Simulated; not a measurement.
# CH5GaGeO: results and run times by method

CH5GaGeO has 9 atoms, and is taken here as neutral and with spin multiplicity 1. A run at the r²SCAN-D4/def2-SVP level (117 basis functions) finished in 2.1 s, on 2 threads of an Arm Neoverse V2. Every run below took under ten seconds.

Neighbour distances include: Ga–O 1.74 Å, Ge–C 1.99 Å, C–O 1.40 Å, Ge–H 1.50 Å. Single points, computed with an electronic-structure code. Each one ran with 2 threads of an Arm Neoverse V2.
- r²SCAN-D4 (def2-SVP, 117 functions; no search from other starts): 2.1 s; energy −4117.52747 hartree
- HF (STO-3G, 51 functions): 1.2 s; energy −4066.79291 hartree

No ratio is drawn from the two times, since the runs differ in settings.

The r²SCAN-D4/def2-SVP run was launched with `dft run input.yaml --threads 2 --pin off --max-ram 4350MiB --events-out events.jsonl --progress --plain --runs-dir runs`.

Each time is the wall time of a single run on a shared host, where other jobs can slow it. The program was a development build of December 2026, and later builds may differ in speed. Unless noted, its times include a search for a lower state from other starts. Results belong to these settings; their convergence is not shown here.
